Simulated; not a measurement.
CH12BGaGeSi2 at 11 levels of theory: results, times and hardware

CH12BGaGeSi2 has 18 atoms, and is taken here as neutral and with spin multiplicity 1. A run at the CCSD(T)/def2-TZVPP level (410 basis functions) took 73 s, on one NVIDIA H100 GPU and 2 threads of an AMD EPYC 7R13 (Zen 3). Every run below took under five minutes.

Neighbour distances include: Ge–C 1.95 Å, Ga–C 2.06 Å, Ga–B 2.56 Å, Si–Si 2.35 Å. Single points, computed with an electronic-structure code. Each one ran with one NVIDIA H100 GPU and 2 threads of an AMD EPYC 7R13 (Zen 3).

Method     Basis                       Energy (hartree)  Correlation energy (hartree)  HOMO–LUMO gap (eV)  Dipole (D)  Wall time  Notes
LDA        def2-TZVPP (410 functions)  −4641.77295       –                             3.97                –           9.0 s
revPBE-D4  def2-TZVPP (410 functions)  −4650.62410       –                             4.16                –           8.5 s
B97M-V     def2-TZVPP (410 functions)  −4650.14125       –                             4.61                –           11 s
r²SCAN-D4  def2-TZVPP (410 functions)  −4650.90847       –                             4.57                0.47        8.0 s      also forces
HSE06-D4   def2-TZVPP (410 functions)  −4650.16544       –                             5.32                –           12 s
LC-ωPBE    def2-TZVPP (410 functions)  −4650.27233       –                             10.78               –           11 s
PBE0-D4    def2-TZVPP (410 functions)  −4650.18565       –                             6.08                –           9.5 s
PBE-QIDH   def2-TZVPP (410 functions)  −4649.32610       –                             –                   –           14 s       30 frozen orbitals
MP2        def2-QZVPP (792 functions)  −4647.70986       −1.59417                      –                   –           22 s       30 frozen orbitals
RPA@PBE    def2-TZVPP (410 functions)  −4647.72647       −1.83233                      –                   –           12 s       30 frozen orbitals
CCSD(T)    def2-TZVPP (410 functions)  −4647.18043       −1.16753                      –                   –           73 s       30 frozen orbitals

No ratio to LDA/def2-TZVPP is drawn for the higher levels, because of different settings or a GPU on a shared host.

The CCSD(T)/def2-TZVPP run was launched with:
    dft run in.yaml --threads 2 --pin off --events-out ev --progress --plain --max-ram 32768MiB --backend cuda --devices 0, --max-vram 18GiB

Each time is the wall time of a single run on a shared host, where other jobs can slow it. Other jobs may have used the GPU too. The times of the program are those of a development build of December 2026. Unless noted, its times include a search for a lower state from other starts. Results belong to these settings; their convergence is not shown here.
